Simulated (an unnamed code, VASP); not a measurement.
# CdH2O2: results and run times by method

The system is a crystal of composition CdH2O2. A relaxation of cell and atoms at the r²SCAN+rVV10 level (5 atoms, 12×12×12 k mesh) finished in 61 min in VASP, with 1 MPI rank on an Intel Xeon (Emerald Rapids).

Starting cell: 5 atoms, space group I4/mmm, edges of 5.013 Å, angles of 147.9°, 147.9° and 46°, 7.08 Å³ per atom. Relaxation of cell and atoms, run with VASP 6.6.1. Settings: plane waves to 660 eV with PAW (Cd, H, O); a 12×12×12 k mesh; no spin polarisation. r²SCAN+rVV10 took 61 min with 1 MPI rank on an Intel Xeon (Emerald Rapids). Result: relaxed volume 7.12 Å³/atom, gap 0.50 eV.

The time of r²SCAN+rVV10 includes a first relaxation with PBE, which took 7.0 min.

Starting cell: 5 atoms, space group I4/mmm, edges of 4.995 Å, angles of 140.8°, 140.8° and 56.6°, 9.88 Å³ per atom. Relaxation of cell and atoms, computed with the unnamed code. Settings: plane waves to 420 eV with PAW; an 8×8×8 k mesh; no spin polarisation; PBE. Result: relaxed volume 7.39 Å³/atom, no gap.

Each step of the r²SCAN+rVV10 run was launched with `mpirun -np 1 vasp_std > vasp.out`.

Times are wall-clock times, each measured once on a host shared with other jobs, which makes it rough. Gaps are read on the k mesh, which can miss the band edges. The results hold for the settings shown, and need not be converged.
